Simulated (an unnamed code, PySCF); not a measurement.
# The cost of calculations on C5H8N2S

C5H8N2S (SMILES Cc1sncc1CN) has 16 atoms, and is taken here as neutral and with spin multiplicity 1. An NMR calculation at the PBE0/pcSseg-1 level (183 basis functions) finished in PySCF.

Neighbour distances include: N–S 1.63 Å, C–S 1.73 Å, C–N 1.30 to 1.46 Å, C–C 1.37 to 1.50 Å. Single points, run with the unnamed code. Each one ran with 4 threads of an Arm Neoverse V1.

| Method | Basis | Energy (hartree) | Wall time | Notes |
| --- | --- | --- | --- | --- |
| r²SCAN-D4 | def2-SVP (156 functions) | −702.47368 | 3.3 s | no search from other starts |
| HF | STO-3G (52 functions) | −692.31187 | 0.28 s |  |

No cost ratio is given, since the runs differ in settings.

Another geometry was used too. Neighbour distances include: N–S 1.63 Å, C–S 1.73 Å, C–N 1.31 to 1.46 Å, C–C 1.37 to 1.50 Å. NMR calculation with fields on a grid, computed with PySCF 2.14.0 (with in-house routines). Settings: pcSseg-1 (183 functions); density fitting; PBE0. Result: mean C shielding 80.8 ppm, mean H shielding 28.52 ppm, HOMO–LUMO gap 6.04 eV.

The r²SCAN-D4/def2-SVP run was launched with `dft run input.yaml --threads 4 --pin off --max-ram 7830MiB --events-out events.jsonl --progress --plain --runs-dir runs`.

Times are wall-clock times, each measured once on a shared host, where other jobs can slow it. The unnamed code was a development build of December 2026, and later builds may differ in speed. Unless noted, its times include a search for a lower state from other starts. Results belong to these settings; their convergence is not shown here.
